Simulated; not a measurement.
# What HF and r²SCAN cost for CH6AlSSi

CH6AlSSi (SMILES [CH3][AlH][S+]=[SiH2]) has 10 atoms, and is taken here with a charge of +1 and with spin multiplicity 1. A run at the r²SCAN-D4/def2-SVP level (98 basis functions) took 1.9 s, on 2 threads of an Arm Neoverse V1. Every run below took under ten seconds.

Neighbour distances include: Si–S 2.05 Å, Al–S 2.35 Å, Al–C 1.95 Å, Si–H 1.45 to 1.46 Å. Single points, computed with an electronic-structure code. Each run used 2 threads of an Arm Neoverse V1.

| Method | Basis | Energy (hartree) | Wall time | Notes |
| --- | --- | --- | --- | --- |
| r²SCAN-D4 | def2-SVP (98 functions) | −971.16541 | 1.9 s | no search from other starts |
| HF | STO-3G (38 functions) | −958.58385 | 0.16 s |  |

No cost ratio is given, since the runs differ in settings.

The r²SCAN-D4/def2-SVP run was launched with `dft run input.yaml --threads 2 --pin off --max-ram 4350MiB --events-out events.jsonl --progress --plain --runs-dir runs`.

Times are wall-clock times, each measured once on a shared host, where other jobs can slow it. The times of the program are those of a development build of December 2026. Unless noted, its times include a search for a lower state from other starts. The results hold for the settings shown, and need not be converged.
